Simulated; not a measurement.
# The cost of calculations on BN2H6Br

BN2H6Br has 10 atoms, and is taken here as neutral and with spin multiplicity 1. A geometry optimisation at the B3LYP/def2-SVP level (104 basis functions) took 50 s, on 2 threads of an Intel Xeon Platinum 8488C (Sapphire Rapids). Every run below took under a minute.

Neighbour distances at the start: B–Br 2.02 Å, B–N 1.40 Å, N–H 1.01 Å, H–H 0.72 Å. No bond of normal length joins BN2H4Br and H2, which come within 2.40 Å. Geometry optimisation, run with an electronic-structure code. Settings: def2-SVP (104 functions). B3LYP took 50 s on 2 threads of an Intel Xeon Platinum 8488C (Sapphire Rapids). Result: energy −2711.84166 hartree, dipole 3.29 D.

Neighbour distances at the start: B–Br 2.02 Å, B–N 1.41 to 1.42 Å, N–H 1.02 Å, H–H 0.72 Å. No bond of normal length joins BN2H4Br and H2, which come within 2.40 Å. Geometry optimisation, run with an electronic-structure code. Settings: def2-SVP (104 functions). revPBE-D4 took 39 s on 2 threads of an Arm Neoverse V1. Result: energy −2711.56133 hartree, dipole 3.17 D.

The B3LYP run was launched with `dft run input.yaml --threads 2 --pin off --max-ram 3072MiB --backend cpu --events-out ev --progress --plain --runs-dir out`.

Times are wall-clock times, each measured once on a shared host, where other jobs can slow it. The times of the program are those of a development build of December 2026. Unless noted, its times include a search for a lower state from other starts. Results belong to these settings; their convergence is not shown here.
